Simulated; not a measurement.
Timings for CH7BSiTe: BLYP, CCSD(T) and more

CH7BSiTe has 11 atoms, and is taken here as neutral and with spin multiplicity 1. A run at the CCSD(T)/def2-TZVPP level (252 basis functions) took 2.5 min, on 4 threads of an Arm Neoverse V2. Every run below took under five minutes.

Neighbour distances include: Si–Te 2.50 Å, C–Te 2.20 Å, B–Te 2.46 Å, B–C 1.54 Å. Single points, run with an electronic-structure code. Settings: core potential. Hardware for each run: 4 threads of an Arm Neoverse V2.

Method     Basis                       Energy (hartree)  Correlation energy (hartree)  HOMO–LUMO gap (eV)  Dipole (D)  Wall time  Notes
BLYP-D4    def2-TZVPP (252 functions)  −624.63050        –                             3.91                –           1.9 s
revPBE-D4  def2-TZVPP (252 functions)  −624.70620        –                             4.01                –           1.9 s
B97M-V     def2-TZVPP (252 functions)  −624.64052        –                             4.36                –           9.0 s
r²SCAN-D4  def2-TZVPP (252 functions)  −624.74979        –                             4.40                1.93        4.1 s      also forces
BHLYP-D4   def2-TZVPP (252 functions)  −624.62868        –                             7.45                –           2.8 s
HSE06-D4   def2-TZVPP (252 functions)  −624.50814        –                             5.02                –           2.9 s
PBE0-D4    def2-TZVPP (252 functions)  −624.52186        –                             5.78                –           2.6 s
B2PLYP     def2-TZVPP (252 functions)  −624.34518        –                             –                   –           5.0 s      11 frozen orbitals
MP2        def2-QZVPP (476 functions)  −623.67857        −1.07381                      –                   –           17 s       11 frozen orbitals
RPA@PBE    def2-TZVPP (252 functions)  −623.90697        −1.36798                      –                   –           5.5 s      11 frozen orbitals
CCSD(T)    def2-TZVPP (252 functions)  −623.52609        −0.93544                      –                   –           2.5 min    11 frozen orbitals

With matching settings and hardware, B2PLYP/def2-TZVPP took about 2.7 times as long as BLYP-D4/def2-TZVPP, RPA@PBE/def2-TZVPP about 3.0 times and CCSD(T)/def2-TZVPP about 80 times. No ratio to BLYP-D4/def2-TZVPP is drawn for r²SCAN-D4/def2-TZVPP or MP2/def2-QZVPP, since the runs differ in settings.

The CCSD(T)/def2-TZVPP run was launched with:
    dft run in.yaml --threads 4 --pin off --events-out ev --progress --plain --max-ram 10444MiB

Times are wall-clock times, each measured once on a shared host, where other jobs can slow it. The program was a development build of December 2026, and later builds may differ in speed. Unless noted, its times include a search for a lower state from other starts. Results belong to these settings; their convergence is not shown here.
